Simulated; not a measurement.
Timings for AlGeNH5OF: HF and r²SCAN

AlGeNH5OF has 10 atoms, and is taken here as neutral and with spin multiplicity 1. A run at the r²SCAN-D4/def2-SVP level (117 basis functions) needed 2.6 s, on 2 threads of an Arm Neoverse V1.

Neighbour distances include: Al–Ge 2.97 Å, Ge–O 2.02 Å, Ge–N 1.79 Å, Al–F 1.66 Å. Single points, computed with an electronic-structure code. Hardware for each run: 2 threads of an Arm Neoverse V1.

Method     Basis                     Energy (hartree)  Wall time  Notes
r²SCAN-D4  def2-SVP (117 functions)  −2551.73094       2.6 s      no search from other starts
HF         STO-3G (47 functions)     −2519.36251       0.26 s

No cost ratio is given, since the runs differ in settings.

The r²SCAN-D4/def2-SVP run was launched with:
    dft run input.yaml --threads 2 --pin off --max-ram 4350MiB --events-out events.jsonl --progress --plain --runs-dir runs

Each time is the wall time of a single run on a host shared with other jobs, which makes it rough. The times of the program are those of a development build of December 2026. Unless noted, its times include a search for a lower state from other starts. Results belong to these settings; their convergence is not shown here.
